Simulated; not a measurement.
# CH4SeSi2 at 3 levels of theory: results, times and hardware

CH4SeSi2 has 8 atoms, and is taken here as neutral and with spin multiplicity 1. A run at the CCSD(T)/def2-SVP level (102 basis functions) took 12 s, on 1 thread of an Intel Xeon Platinum 8375C (Ice Lake). Every run below took under a minute.

Neighbour distances include: Si–Se 2.26 to 2.38 Å, Si–Si 2.64 Å, Si–C 1.72 to 1.85 Å, Si–H 1.49 Å. Single points, run with an electronic-structure code. Each one ran with 1 thread of an Intel Xeon Platinum 8375C (Ice Lake).
- PBE0 (def2-TZVPD, 216 functions; also forces): 15 s; energy −3020.51383 hartree, HOMO–LUMO gap 4.85 eV, dipole 1.34 D
- MP2 (def2-TZVPP, 219 functions; 20 frozen orbitals): 9.9 s; energy −3018.60660 hartree, correlation energy −0.66647 hartree
- CCSD(T) (def2-SVP, 102 functions; 20 frozen orbitals): 12 s; energy −3017.99932 hartree, correlation energy −0.61031 hartree

No ratio to PBE0/def2-TZVPD is drawn for MP2/def2-TZVPP or CCSD(T)/def2-SVP, since the runs differ in settings.

The CCSD(T)/def2-SVP run was launched with `dft run input.yaml --threads 1 --pin off --max-ram 2610MiB --events-out events.jsonl --progress --plain --runs-dir runs`.

Times are wall-clock times, each measured once on a shared host, where other jobs can slow it. The times of the program are those of a development build of December 2026. Unless noted, its times include a search for a lower state from other starts. Results belong to these settings; their convergence is not shown here.
